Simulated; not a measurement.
# What revPBE0 and PBE0 cost for SnSiF6

SnSiF6 has 8 atoms, and is taken here with a charge of +1 and with spin multiplicity 2. A run at the PBE0/def2-SVPD level (194 basis functions) finished in 24 s, on 2 threads of an Arm Neoverse V2.

Neighbour distances: Sn–Si 2.55 Å, Sn–F 1.92 Å, Si–F 1.59 Å. Single point, run with an electronic-structure code. Settings: def2-SVPD (194 functions); unrestricted; core potential. PBE0 took 24 s on 2 threads of an Arm Neoverse V2. Result: energy −1101.45476 hartree.

Another geometry was used too. Neighbour distances: Sn–Si 2.87 Å, Sn–F 2.12 Å, Si–F 1.75 Å. The geometry need not be a minimum. Single point, run with an electronic-structure code. Settings: def2-mTZVPP (207 functions); unrestricted; core potential. revPBE0 took 13 s on 8 threads of an Arm Neoverse V2. Result: energy −1102.52596 hartree.

The PBE0/def2-SVPD run was launched with `dft run input.yaml --threads 2 --pin off --max-ram 6090MiB --events-out events.jsonl --progress --plain --runs-dir runs`.

Each time is the wall time of a single run on a shared host, where other jobs can slow it. The program was a development build of December 2026, and later builds may differ in speed. Unless noted, its times include a search for a lower state from other starts. Results belong to these settings; their convergence is not shown here.
